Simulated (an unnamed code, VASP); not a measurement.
# Timings for Pb4Se3S: HSE06

The system is an interface cell of composition Pb4Se3S. A run at the HSE06+SOC level (8 atoms, 4×4×1 k mesh) finished in 30 s in the unnamed code, on one NVIDIA GB300 GPU and 8 threads of an Arm Neoverse V2.

Cell: 8 atoms, edges of 4.172, 4.172 and 12.178 Å, angles of 90°. Single point with forces, populations and analysis of states, computed with the unnamed code. Settings: plane waves to 420 eV with PAW; a 4×4×1 k mesh; noncollinear spin. HSE06+SOC took 30 s on one NVIDIA GB300 GPU and 8 threads of an Arm Neoverse V2. Result: gap 0.28 eV, largest force 0.183 eV/Å.

The cell is the same as above. Single point with forces and stress, computed with VASP 6.6.1. Settings: plane waves to 400 eV with PAW (Pb_d, S, Se); a 6×6×2 k mesh; no spin polarisation; PBEsol. Result: gap 0.15 eV, largest force 0.026 eV/Å.

The HSE06+SOC run was launched with `dft run in.yaml --threads 8 --pin off --max-ram 118750MiB --runs-dir r --events-out ev --progress --plain --backend cuda --devices 0,`.

Each time is the wall time of a single run on a shared host, where other jobs can slow it. Other jobs may have used the GPU too. The unnamed code was a development build of December 2026, and later builds may differ in speed. With spin, its times can include a search for a lower state. Gaps lie between the cell's highest filled and lowest empty level on the k mesh. Results belong to these settings; their convergence is not shown here.
